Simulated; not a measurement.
# What r²SCAN and CCSD(T) cost for C6H8N2

C6H8N2 (SMILES N#CCC(N)=C1CC1) has 16 atoms, and is taken here as neutral and with spin multiplicity 1. A run at the CCSD(T)/def2-SVP level (152 basis functions) finished in 2.0 min, on 2 threads of an Intel Xeon at 2.5 GHz (Skylake/Cascade Lake). Every run below took under five minutes.

Neighbour distances: C–N 1.17 to 1.39 Å, C–C 1.34 to 1.54 Å, N–H 1.02 to 1.03 Å, C–H 1.11 Å. Single points, computed with an electronic-structure code. Each run used 2 threads of an Intel Xeon at 2.5 GHz (Skylake/Cascade Lake).

| Method | Basis | Energy (hartree) | Correlation energy (hartree) | Wall time | Notes |
| --- | --- | --- | --- | --- | --- |
| MP2 | def2-TZVPP (360 functions) | −342.17951 | −1.36918 | 48 s | 8 frozen orbitals |
| CCSD(T) | def2-SVP (152 functions) | −341.65757 | −1.22738 | 2.0 min | 8 frozen orbitals |

No ratio is drawn from the two times, since the runs differ in settings.

Another geometry was used too. Neighbour distances: C–N 1.14 to 1.40 Å, C–C 1.32 to 1.52 Å, N–H 1.01 Å, C–H 1.08 to 1.09 Å. Single point, run with an electronic-structure code. Settings: def2-SVP (152 functions); no search from other starts. r²SCAN-D4 took 6.0 s on 2 threads of an Intel Xeon at 2.5 GHz (Skylake/Cascade Lake). Result: energy −342.42167 hartree, HOMO–LUMO gap 4.84 eV.

The CCSD(T)/def2-SVP run was launched with `dft run input.yaml --threads 2 --pin off --max-ram 5220MiB --events-out events.jsonl --progress --plain --runs-dir runs`.

Each time is the wall time of a single run on a shared host, where other jobs can slow it. The program was a development build of December 2026, and later builds may differ in speed. Unless noted, its times include a search for a lower state from other starts. Results belong to these settings; their convergence is not shown here.
